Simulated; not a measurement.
# C5BrO5Re at 2 levels of theory: results, times and hardware

C5BrO5Re has 12 atoms, and is taken here with a charge of +1 and with spin multiplicity 2. A run at the ωB97X/def2-TZVPP level (414 basis functions) finished in 44 s, on one NVIDIA H100 GPU and 4 threads of an AMD EPYC 7R13 (Zen 3). Every run below took under a minute.

Neighbour distances: Re–Br 2.36 Å, Re–C 1.51 to 2.50 Å, C–O 0.97 to 1.53 Å. The geometry need not be a minimum. Single point, run with an electronic-structure code. Settings: def2-TZVPP (414 functions); unrestricted; core potential. ωB97X took 44 s on one NVIDIA H100 GPU and 4 threads of an AMD EPYC 7R13 (Zen 3). Result: energy −3218.62437 hartree.

Another geometry was used too. Neighbour distances: Re–Br 2.61 Å, Re–C 1.93 to 2.01 Å, C–O 1.13 to 1.14 Å. Single point with forces, computed with an electronic-structure code. Settings: def2-mTZVP (287 functions); unrestricted; core potential. wPBEh took 28 s on one NVIDIA H100 GPU and 4 threads of an AMD EPYC 7R13 (Zen 3). Result: energy −3218.27958 hartree.

The ωB97X/def2-TZVPP run was launched with `dft run in.yaml --threads 4 --pin off --events-out ev --progress --plain --max-ram 46080MiB --backend cuda --devices 0, --max-vram 37GiB`.

Each time is the wall time of a single run on a host shared with other jobs, which makes it rough. Other jobs may have used the GPU too. The times of the program are those of a development build of December 2026. Unless noted, its times include a search for a lower state from other starts. Results belong to these settings; their convergence is not shown here.
